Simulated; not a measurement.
# How long does r²SCAN take for Si26?

The system is a slab of composition Si26. A relaxation of the atoms at the r²SCAN level (26 atoms, 7×7×1 k mesh) needed 7.8 min, on 4 threads of an Intel Xeon 6975P-C (Granite Rapids). Every run below took under ten minutes.

Starting cell: 26 atoms, edges of 3.868, 5.470 and 37.206 Å, angles of 90°. Relaxation of the atoms, run with an electronic-structure code. Settings: plane waves to 420 eV with PAW (an earlier set); a 5×4×1 k mesh; no spin polarisation. PBE took 35 s on 4 threads of an Intel Xeon 6975P-C (Granite Rapids). Result: no gap.

Another structure of this composition, at the start: 26 atoms, edges of 5.757, 5.757 and 29.101 Å, angles of 90°, 90° and 109.5°. Relaxation of the atoms, run with an electronic-structure code. Settings: plane waves to 500 eV with PAW; a 7×7×1 k mesh; no spin polarisation. r²SCAN took 7.8 min on 4 threads of an Intel Xeon 6975P-C (Granite Rapids). Result: no gap.

The r²SCAN run was launched with `dft run input.yaml --threads 4 --pin off --max-ram 10240MiB --backend cpu --events-out ev --progress --plain --runs-dir out`.

Times are wall-clock times, each measured once on a shared host, where other jobs can slow it. The times of the program are those of a development build of December 2026. Results belong to these settings; their convergence is not shown here.
